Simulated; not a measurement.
# The cost of calculations on CH6GeO3

CH6GeO3 (SMILES [CH3][Ge]([OH])([OH])[OH]) has 11 atoms, and is taken here as neutral and with spin multiplicity 3, which need not be its ground state. A run at the PBE0/def2-SVPD level (175 basis functions) finished in 18 s, on 2 threads of an Intel Xeon 6975P-C (Granite Rapids). Every run below took under a minute.

Neighbour distances: Ge–O 1.77 Å, Ge–C 1.92 Å, O–H 0.96 Å, C–H 1.10 Å. Single point, computed with an electronic-structure code. Settings: def2-SVPD (175 functions); unrestricted. PBE0 took 18 s on 2 threads of an Intel Xeon 6975P-C (Granite Rapids). Result: energy −2343.24490 hartree.

Another geometry was used too. Neighbour distances: Ge–O 1.75 Å, Ge–C 1.98 Å, O–H 0.95 Å, C–H 1.08 Å. Single point, computed with an electronic-structure code. Settings: def2-SVP (118 functions); unrestricted; no search from other starts. r²SCAN-D4 took 3.3 s on 2 threads of an Intel Xeon 6975P-C (Granite Rapids). Result: energy −2343.61482 hartree.

The PBE0/def2-SVPD run was launched with `dft run input.yaml --threads 2 --pin off --max-ram 5220MiB --events-out events.jsonl --progress --plain --runs-dir runs`.

Times are wall-clock times, each measured once on a shared host, where other jobs can slow it. The program was a development build of December 2026, and later builds may differ in speed. Unless noted, its times include a search for a lower state from other starts. Results belong to these settings; their convergence is not shown here.
